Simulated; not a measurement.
# Timings for C6H5BS: r²SCAN, CCSD(T) and more

C6H5BS (SMILES Bc1cscc1C#C) has 13 atoms, and is taken here as neutral and with spin multiplicity 1. A run at the CCSD(T)/def2-SVP level (141 basis functions) took 15 s, on 2 threads of an Intel Xeon 6975P-C (Granite Rapids).

Neighbour distances include: C–S 1.70 to 1.72 Å, C–C 1.21 to 1.45 Å, B–C 1.53 Å, C–H 1.07 to 1.09 Å. Single points, computed with an electronic-structure code. Each one ran with 2 threads of an Intel Xeon 6975P-C (Granite Rapids).
- MP2 (def2-TZVPP, 329 functions; 12 frozen orbitals): 9.9 s; energy −653.54317 hartree, correlation energy −1.19828 hartree
- CCSD(T) (def2-SVP, 141 functions; 12 frozen orbitals): 15 s; energy −652.99758 hartree, correlation energy −1.07469 hartree

No ratio is drawn from the two times, since the runs differ in settings.

Another geometry was used too. Neighbour distances include: C–S 1.71 to 1.72 Å, C–C 1.20 to 1.44 Å, B–C 1.53 Å, C–H 1.05 to 1.07 Å. Single point, computed with an electronic-structure code. Settings: def2-SVP (141 functions); no search from other starts. r²SCAN-D4 took 1.6 s on 2 threads of an Intel Xeon 6975P-C (Granite Rapids). Result: energy −654.09611 hartree, HOMO–LUMO gap 3.48 eV.

The CCSD(T)/def2-SVP run was launched with `dft run input.yaml --threads 2 --pin off --max-ram 5220MiB --events-out events.jsonl --progress --plain --runs-dir runs`.

Times are wall-clock times, each measured once on a shared host, where other jobs can slow it. The times of the program are those of a development build of December 2026. Unless noted, its times include a search for a lower state from other starts. Results belong to these settings; their convergence is not shown here.
